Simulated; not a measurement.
# How long does CCSD(T) take for NSO?

NSO (SMILES [N]=S=O) has 3 atoms, and is taken here as neutral and with spin multiplicity 2. A run at the CCSD(T)/def2-TZVPP level (104 basis functions) took 20 s, on 1 thread of an Arm Neoverse V1. Every run below took under a minute.

Neighbour distances: S–O 1.49 Å, N–S 1.54 Å. Single points, computed with an electronic-structure code. Settings: unrestricted. Each run used 1 thread of an Arm Neoverse V1.
- PBE0 (def2-TZVPD, 123 functions; also forces): 6.3 s; energy −527.85364 hartree, dipole 1.38 D
- CCSD(T) (def2-TZVPP, 104 functions; 7 frozen orbitals): 20 s; energy −527.42719 hartree, correlation energy −0.61477 hartree

No cost ratio is given, since the runs differ in settings. ⟨S²⟩ of the unrestricted determinant reaches 1.28, against 0.75 for a pure spin state. The T1 diagnostic reaches 0.063, so coupled cluster is less dependable here than usual.

Another geometry was used too. Neighbour distances: S–O 1.45 Å, N–S 1.47 Å. Single point, computed with an electronic-structure code. Settings: def2-SVP (46 functions); unrestricted; no search from other starts. r²SCAN-D4 took 1.6 s on 1 thread of an Arm Neoverse V1. Result: energy −527.71793 hartree.

The CCSD(T)/def2-TZVPP run was launched with `dft run input.yaml --threads 1 --pin off --max-ram 2610MiB --events-out events.jsonl --progress --plain --runs-dir runs`.

Each time is the wall time of a single run on a host shared with other jobs, which makes it rough. The times of the program are those of a development build of December 2026. Unless noted, its times include a search for a lower state from other starts. The results hold for the settings shown, and need not be converged.
